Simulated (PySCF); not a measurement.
# C4H14N2Si: results and run times by method

C4H14N2Si (SMILES CC(C)(C)N[SiH2]N) has 21 atoms, and is taken here as neutral and with spin multiplicity 1. A TDDFT calculation at the PBE0/def2-SVPD level (256 basis functions) needed 66 s in PySCF, on 1 thread of an Arm Neoverse V1. Every run below took under five minutes.

Neighbour distances include: Si–N 1.72 to 1.73 Å, C–N 1.45 Å, C–C 1.53 to 1.54 Å, Si–H 1.47 Å. TDDFT calculations with polarisability, run with PySCF 2.14.0 (with in-house routines). Settings: density fitting.
- BP86 (def2-SVPD, 256 functions; 6 singlets; Tamm–Dancoff; continuum solvent, dimethylsulfoxide): 36 s on 1 thread of an Arm Neoverse V1; lowest singlet excitation 5.32 eV, HOMO–LUMO gap 5.27 eV
- CAM-B3LYP (pcSseg-0, 95 functions; 6 singlets and 5 triplets; Tamm–Dancoff): 11 s on 1 thread of an Arm Neoverse V2; lowest singlet excitation 6.47 eV, HOMO–LUMO gap 9.86 eV
- PBE0 (def2-SVPD, 256 functions; 6 singlets and 2 triplets; also fields on a grid): 66 s on 1 thread of an Arm Neoverse V1; lowest singlet excitation 5.97 eV, HOMO–LUMO gap 7.14 eV

No ratio to BP86/def2-SVPD is drawn for CAM-B3LYP/pcSseg-0 or PBE0/def2-SVPD, since the runs differ in hardware or settings.

Each time is the wall time of a single run on a host shared with other jobs, which makes it rough. Results belong to these settings; their convergence is not shown here.
